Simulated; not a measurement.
What PBE and MP2 cost for C12H8F2I

C12H8F2I (SMILES Fc1ccc([I+]c2ccc(F)cc2)cc1) has 23 atoms, and is taken here with a charge of +1 and with spin multiplicity 1. A run at the MP2/def2-SVP level (262 basis functions) took 14 s, on 4 threads of an Arm Neoverse V2, building on an earlier run.

Neighbour distances: C–I 2.13 Å, C–F 1.32 Å, C–C 1.39 to 1.40 Å, C–H 1.09 Å. Single points, run with an electronic-structure code. Settings: no search from other starts; core potential; started from an earlier run. Each one ran with 4 threads of an Arm Neoverse V2.

Method     Basis                      Energy (hartree)  Correlation energy (hartree)  HOMO–LUMO gap (eV)  Wall time  Notes
PBE-D4     def2-SVP (262 functions)   −957.93153        –                             3.30                6.0 s
r²SCAN-D4  def2-TZVP (532 functions)  −959.20932        –                             3.66                30 s       also forces
PBE0-D4    def2-SVP (262 functions)   −957.98199        –                             5.19                12 s
MP2        def2-SVP (262 functions)   −955.81411        −2.03037                      –                   14 s       18 frozen orbitals

No ratio to PBE-D4/def2-SVP is drawn for r²SCAN-D4/def2-TZVP, PBE0-D4/def2-SVP or MP2/def2-SVP, because of different settings or a start from an earlier run.

The MP2/def2-SVP run was launched with:
    dft run in.yaml --threads 4 --pin off --events-out ev --progress --plain --max-ram 6963MiB

Times are wall-clock times, each measured once on a shared host, where other jobs can slow it. The program was a development build of December 2026, and later builds may differ in speed. The results hold for the settings shown, and need not be converged.
